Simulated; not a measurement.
# Timings for CH6LiSi2: r²SCAN, PBE0 and more

CH6LiSi2 (SMILES [Li][SiH2][SiH+]C) has 10 atoms, and is taken here with a charge of +1 and with spin multiplicity 1. A geometry optimisation at the PBE0-D4/def2-TZVP level (155 basis functions) took 87 s, on 2 threads of an Arm Neoverse V1.

Neighbour distances include: Si–Si 2.34 Å, Si–C 1.90 Å, Li–Si 2.59 Å, Si–H 1.48 to 1.50 Å. Single points, run with an electronic-structure code. Each one ran with 2 threads of an Arm Neoverse V1.

| Method | Basis | Energy (hartree) | Wall time | Notes |
| --- | --- | --- | --- | --- |
| r²SCAN-D4 | def2-SVP (89 functions) | −627.64721 | 1.6 s | no search from other starts |
| HF | STO-3G (34 functions) | −619.29000 | 0.12 s |  |

No cost ratio is given, since the runs differ in settings.

Neighbour distances at the start include: Si–Si 2.34 Å, Si–C 1.90 Å, Li–Si 2.59 Å, Si–H 1.48 to 1.50 Å. Geometry optimisation, run with an electronic-structure code. Settings: def2-TZVP (155 functions). PBE0-D4 took 87 s on 2 threads of an Arm Neoverse V1. Result: energy −627.69547 hartree.

The PBE0-D4/def2-TZVP run was launched with `dft run in.yaml --threads 2 --pin off --events-out ev --progress --plain --max-ram 4352MiB`.

Each time is the wall time of a single run on a host shared with other jobs, which makes it rough. The times of the program are those of a development build of December 2026. Unless noted, its times include a search for a lower state from other starts. The results hold for the settings shown, and need not be converged.
